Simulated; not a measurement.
# What r²SCAN and CCSD(T) cost for C3H5BN2O

C3H5BN2O (SMILES Bc1[nH]ncc1O) has 12 atoms, and is taken here as neutral and with spin multiplicity 1. A run at the CCSD(T)/def2-SVP level (123 basis functions) needed 27 s, on 2 threads of an Arm Neoverse V2. Every run below took under a minute.

Neighbour distances include: C–O 1.34 Å, N–N 1.31 Å, C–N 1.34 to 1.39 Å, C–C 1.41 to 1.42 Å. Single points, run with an electronic-structure code. Each one ran with 2 threads of an Arm Neoverse V2.

| Method | Basis | Energy (hartree) | Correlation energy (hartree) | Wall time | Notes |
| --- | --- | --- | --- | --- | --- |
| MP2 | def2-TZVPP (287 functions) | −326.25160 | −1.21601 | 11 s | 7 frozen orbitals |
| CCSD(T) | def2-SVP (123 functions) | −325.72293 | −1.06009 | 27 s | 7 frozen orbitals |

No cost ratio is given, since the runs differ in settings.

Another geometry was used too. Neighbour distances include: C–O 1.35 Å, N–N 1.31 Å, C–N 1.33 to 1.37 Å, C–C 1.40 to 1.41 Å. Single point, run with an electronic-structure code. Settings: def2-SVP (123 functions); no search from other starts. r²SCAN-D4 took 2.6 s on 2 threads of an Arm Neoverse V2. Result: energy −326.44407 hartree, HOMO–LUMO gap 3.50 eV.

The CCSD(T)/def2-SVP run was launched with `dft run input.yaml --threads 2 --pin off --max-ram 5220MiB --events-out events.jsonl --progress --plain --runs-dir runs`.

Each time is the wall time of a single run on a shared host, where other jobs can slow it. The times of the program are those of a development build of December 2026. Unless noted, its times include a search for a lower state from other starts. Results belong to these settings; their convergence is not shown here.
